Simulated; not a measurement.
# Timings for CH2OS2: LDA, CCSD(T) and more

CH2OS2 (SMILES O=CSS) has 6 atoms, and is taken here as neutral and with spin multiplicity 1. A run at the CCSD(T)/def2-TZVPP level (174 basis functions) needed 32 s, on 2 threads of an Arm Neoverse V2. Every run below took under a minute.

Neighbour distances include: S–S 2.03 Å, C–S 1.78 Å, C–O 1.19 Å, S–H 1.35 Å. Single points, run with an electronic-structure code. Each run used 2 threads of an Arm Neoverse V2.

| Method | Basis | Energy (hartree) | Correlation energy (hartree) | HOMO–LUMO gap (eV) | Dipole (D) | Wall time | Notes |
| --- | --- | --- | --- | --- | --- | --- | --- |
| LDA | def2-TZVPP (174 functions) | −907.36267 | – | 3.90 | – | 0.95 s |  |
| revPBE-D4 | def2-TZVPP (174 functions) | −910.83266 | – | 4.02 | – | 1.5 s |  |
| B97M-V | def2-TZVPP (174 functions) | −910.76107 | – | 4.69 | – | 8.0 s |  |
| r²SCAN-D4 | def2-TZVPP (174 functions) | −910.87649 | – | 4.45 | 1.59 | 4.2 s | also forces |
| HSE06-D4 | def2-TZVPP (174 functions) | −910.56755 | – | 5.55 | – | 2.5 s |  |
| PBE0-D4 | def2-TZVPP (174 functions) | −910.58759 | – | 6.34 | – | 2.3 s |  |
| r²SCAN0-D4 | def2-TZVPP (174 functions) | −910.84452 | – | 6.62 | – | 4.2 s |  |
| PBE-QIDH | def2-TZVPP (174 functions) | −910.38867 | – | – | – | 3.9 s | 12 frozen orbitals |
| MP2 | def2-QZVPP (314 functions) | −909.84312 | −0.79678 | – | – | 11 s | 12 frozen orbitals |
| RPA@PBE | def2-TZVPP (174 functions) | −910.14957 | −1.18928 | – | – | 3.5 s | 12 frozen orbitals |
| CCSD(T) | def2-TZVPP (174 functions) | −909.82415 | −0.80568 | – | – | 32 s | 12 frozen orbitals |

At the same numerical settings on the same kind of machine, PBE-QIDH/def2-TZVPP took about 2.6 times as long as revPBE-D4/def2-TZVPP, RPA@PBE/def2-TZVPP about 2.3 times and CCSD(T)/def2-TZVPP about 21 times. No ratio to revPBE-D4/def2-TZVPP is drawn for r²SCAN-D4/def2-TZVPP or MP2/def2-QZVPP, since the runs differ in settings.

The CCSD(T)/def2-TZVPP run was launched with `dft run in.yaml --threads 2 --pin off --events-out ev --progress --plain --max-ram 4352MiB`.

Each time is the wall time of a single run on a shared host, where other jobs can slow it. The program was a development build of December 2026, and later builds may differ in speed. Unless noted, its times include a search for a lower state from other starts. Results belong to these settings; their convergence is not shown here.
